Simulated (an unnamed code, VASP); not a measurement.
# The cost of calculations on CaZrF6

The system is a crystal of composition CaZrF6. A relaxation of cell and atoms at the r²SCAN+rVV10 level (8 atoms, 6×6×6 k mesh) needed 48 s in the unnamed code, on 4 threads of an Arm Neoverse V1.

Starting cell: 8 atoms, space group R-3m, edges of 4.764 Å, angles of 95.5°, 13.31 Å³ per atom. Relaxation of cell and atoms, run with the unnamed code. Further output: fields on a grid. Settings: plane waves to 500 eV with PAW; a 6×6×6 k mesh; no spin polarisation. r²SCAN+rVV10 took 48 s on 4 threads of an Arm Neoverse V1. Result: relaxed volume 13.10 Å³/atom, gap 6.83 eV.

The cell is the same as at the start above. Single point with forces and stress, run with VASP 6.6.1. Settings: plane waves to 600 eV with PAW (Ca_sv, F, Zr_sv); a 4×4×4 k mesh; no spin polarisation; PBEsol. Result: gap 6.15 eV, pressure 0.1 GPa, largest force 0.071 eV/Å.

The r²SCAN+rVV10 run was launched with `dft run input.yaml --threads 4 --pin off --max-ram 4608MiB --backend cpu --events-out ev --progress --plain --runs-dir out`.

Each time is the wall time of a single run on a host shared with other jobs, which makes it rough. The unnamed code was a development build of December 2026, and later builds may differ in speed. Gaps are read on the k mesh, which can miss the band edges. The results hold for the settings shown, and need not be converged.
